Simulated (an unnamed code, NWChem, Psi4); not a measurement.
# How long does CCSD(T) take for CsF?

CsF (SMILES [F][Cs]) has 2 atoms, and is taken here as neutral and with spin multiplicity 1. A run at the CCSD(T)/def2-TZVPP level (67 basis functions) took 2.3 s in the unnamed code, on 1 thread of an Intel Xeon Platinum 8488C (Sapphire Rapids).

Neighbour distances: Cs–F 2.35 Å. Single points, computed with the unnamed code.

| Method | Basis | Energy (hartree) | Correlation energy (hartree) | HOMO–LUMO gap (eV) | Wall time | Hardware | Notes |
| --- | --- | --- | --- | --- | --- | --- | --- |
| PBE | def2-TZVPP (67 functions) | −120.01212 | – | 3.57 | 2.4 s | 1 thread, Intel Xeon Platinum 8488C (Sapphire Rapids) | core potential |
| revPBE | def2-TZVPP (67 functions) | −120.09619 | – | 3.43 | 2.4 s | 1 thread, Intel Xeon Platinum 8488C (Sapphire Rapids) | core potential |
| r²SCAN | def2-TZVPP (67 functions) | −120.06684 | – | 4.39 | 5.4 s | 1 thread, Intel Xeon Platinum 8488C (Sapphire Rapids) | core potential |
| HF | def2-TZVPP (67 functions) | −119.38102 | – | 11.04 | 0.75 s | 1 thread, Intel Xeon Platinum 8488C (Sapphire Rapids) | core potential |
| B3LYP | def2-TZVPP (67 functions) | −120.10600 | – | 5.16 | 3.3 s | 1 thread, Intel Xeon Platinum 8488C (Sapphire Rapids) | core potential |
| PBE0 | def2-TZVPP (67 functions) | −120.00011 | – | 5.66 | 2.6 s | 1 thread, Intel Xeon Platinum 8488C (Sapphire Rapids) | core potential |
| ωB97M-V | def2-TZVPP (67 functions) | −120.00261 | – | 8.48 | 31 s | 1 thread, Intel Xeon Platinum 8488C (Sapphire Rapids) | core potential |
| PBE-QIDH | def2-TZVPP (67 functions) | −119.93962 | – | – | 3.6 s | 1 thread, Intel Xeon Platinum 8488C (Sapphire Rapids) | 1 frozen orbital; core potential |
| MP2 | def2-TZVPP (67 functions) | −119.79348 | −0.41246 | – | 0.56 s | 1 thread, Intel Xeon Platinum 8488C (Sapphire Rapids) | 1 frozen orbital; core potential |
| RPA@PBE | def2-TZVPP (67 functions) | −119.98553 | −0.62662 | – | 6.6 s | 1 thread, Intel Xeon Platinum 8488C (Sapphire Rapids) | 1 frozen orbital; core potential |
| SC-NEVPT2(6,6) | x2c-SVPall (68 functions) | −7882.89597 | – | – | 2.7 s | 1 thread, AMD EPYC 9R45 (Zen 5) |  |
| CCSD(T) | def2-TZVPP (67 functions) | −119.81445 | −0.43343 | – | 2.3 s | 1 thread, Intel Xeon Platinum 8488C (Sapphire Rapids) | 1 frozen orbital; core potential |

With matching settings and hardware, ωB97M-V/def2-TZVPP took about 13 times as long as revPBE/def2-TZVPP, PBE-QIDH/def2-TZVPP about 1.5 times and RPA@PBE/def2-TZVPP about 2.8 times. No ratio to revPBE/def2-TZVPP is drawn for MP2/def2-TZVPP, SC-NEVPT2(6,6)/x2c-SVPall or CCSD(T)/def2-TZVPP, because of different hardware or settings or a very short run. MP2/def2-TZVPP gives 95 % of the correlation energy of CCSD(T)/def2-TZVPP.

The geometry is the same as above. Single points, run with Psi4 1.11. Settings: def2-TZVPP (67 functions); core potential.

| Method | Energy (hartree) | Correlation energy (hartree) | HOMO–LUMO gap (eV) | Dipole (D) | Notes |
| --- | --- | --- | --- | --- | --- |
| PBE | −120.01212 | – | 3.57 | 7.23 | also forces |
| r²SCAN | −120.06687 | – | 4.39 | 7.52 | also forces |
| HF | −119.38102 | – | 11.04 | 8.25 | also forces |
| HSE06 | −120.00920 | – | 5.01 | 7.61 |  |
| B2PLYP | −119.97517 | – | – | – | 1 frozen orbital; density fitting for correlation |
| MP2 | −119.79348 | −0.41246 | – | – | 1 frozen orbital |
| MP3 | −119.79855 | −0.41753 | – | – | 1 frozen orbital |
| CCSD(T) | −119.81445 | −0.43343 | – | – | 1 frozen orbital |

No ratio to PBE is drawn for the higher levels, since the runs differ in hardware or settings. MP2 gives 95 % of the correlation energy of CCSD(T).

The geometry is the same as above. Single points, computed with NWChem 7.3.0. Settings: def2-TZVPP (67 functions); core potential. Hardware for each run: 1 thread of an Intel Xeon Platinum 8488C (Sapphire Rapids).

| Method | Energy (hartree) | Correlation energy (hartree) | HOMO–LUMO gap (eV) | Dipole (D) | Notes |
| --- | --- | --- | --- | --- | --- |
| PBE | −120.01212 | – | 3.57 | 7.23 | also forces |
| r²SCAN | −120.06684 | – | 4.39 | 7.52 | also forces |
| HF | −119.38102 | – | 11.04 | 8.25 | also forces |
| B3LYP | −120.10600 | – | 5.16 | 7.59 | also forces |
| B2PLYP | −119.97517 | – | – | – | 1 frozen orbital |
| MP2 | −119.79348 | −0.41246 | – | – | 1 frozen orbital; also forces |
| MP3 | −119.79855 | −0.41753 | – | – | 1 frozen orbital |
| CCSD(T) | −119.81445 | −0.43343 | – | – | 1 frozen orbital |

MP2 gives 95 % of the correlation energy of CCSD(T).

Neighbour distances at the start: Cs–F 2.35 Å. Geometry optimisations, computed with the unnamed code. Settings: def2-TZVPP (67 functions); core potential. Hardware for each run: 1 thread of an Arm Neoverse N1.

| Method | Energy (hartree) | Dipole (D) | Wall time | Notes |
| --- | --- | --- | --- | --- |
| PBE-D4 | −120.01275 | 7.34 | 8.2 s |  |
| r²SCAN-D4 | −120.06701 | 7.67 | 20 s |  |
| B3LYP-D4 | −120.10714 | 7.82 | 13 s |  |
| B2PLYP | −119.97532 | – | 31 s | 1 frozen orbital |

No ratio to PBE-D4 is drawn for r²SCAN-D4, B3LYP-D4 or B2PLYP, because of possibly different numbers of steps.

The CCSD(T)/def2-TZVPP (unnamed code) run was launched with `dft run job.yaml --threads 1 --pin off --max-ram 3480MiB --events-out events.jsonl --progress --plain --runs-dir runs`.

Each time is the wall time of a single run on a shared host, where other jobs can slow it. The unnamed code was a development build of December 2026, and later builds may differ in speed. Unless noted, its times include a search for a lower state from other starts. Results belong to these settings; their convergence is not shown here.
